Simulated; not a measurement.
# How long does r²SCAN take for C4H5Li?

C4H5Li has 10 atoms, and is taken here as neutral and with spin multiplicity 1. A run at the r²SCAN-D4/def2-SVP level (90 basis functions) finished in 1.8 s, on 2 threads of an Arm Neoverse V1.

Neighbour distances: C–C 1.33 to 1.45 Å, Li–C 1.88 to 2.54 Å, C–H 1.08 to 1.10 Å. Single points, run with an electronic-structure code. Hardware for each run: 2 threads of an Arm Neoverse V1.
- r²SCAN-D4 (def2-SVP, 90 functions; no search from other starts): 1.8 s; energy −162.65283 hartree
- HF (STO-3G, 30 functions): 0.12 s; energy −159.73653 hartree

No cost ratio is given, since the runs differ in settings.

The r²SCAN-D4/def2-SVP run was launched with `dft run input.yaml --threads 2 --pin off --max-ram 4350MiB --events-out events.jsonl --progress --plain --runs-dir runs`.

Times are wall-clock times, each measured once on a shared host, where other jobs can slow it. The times of the program are those of a development build of December 2026. Unless noted, its times include a search for a lower state from other starts. The results hold for the settings shown, and need not be converged.
